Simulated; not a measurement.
AlBSnH5O at 2 levels of theory: results, times and hardware

AlBSnH5O has 9 atoms, and is taken here as neutral and with spin multiplicity 2. A run at the r²SCAN-D4/def2-SVP level (97 basis functions) took 4.5 s, on 2 threads of an Arm Neoverse V2. Every run below took under ten seconds.

Neighbour distances include: B–Sn 2.55 Å, Al–O 1.76 Å, B–O 1.25 Å, Sn–H 1.79 Å. Single points, computed with an electronic-structure code. Settings: unrestricted. Each run used 2 threads of an Arm Neoverse V2.

Method     Basis                    Energy (hartree)  Wall time  Notes
r²SCAN-D4  def2-SVP (97 functions)  −559.67033        4.5 s      no search from other starts; core potential
HF         STO-3G (51 functions)    −6303.44249       0.79 s

No cost ratio is given, since the runs differ in settings.

The r²SCAN-D4/def2-SVP run was launched with:
    dft run input.yaml --threads 2 --pin off --max-ram 4350MiB --events-out events.jsonl --progress --plain --runs-dir runs

Each time is the wall time of a single run on a shared host, where other jobs can slow it. The times of the program are those of a development build of December 2026. Unless noted, its times include a search for a lower state from other starts. Results belong to these settings; their convergence is not shown here.
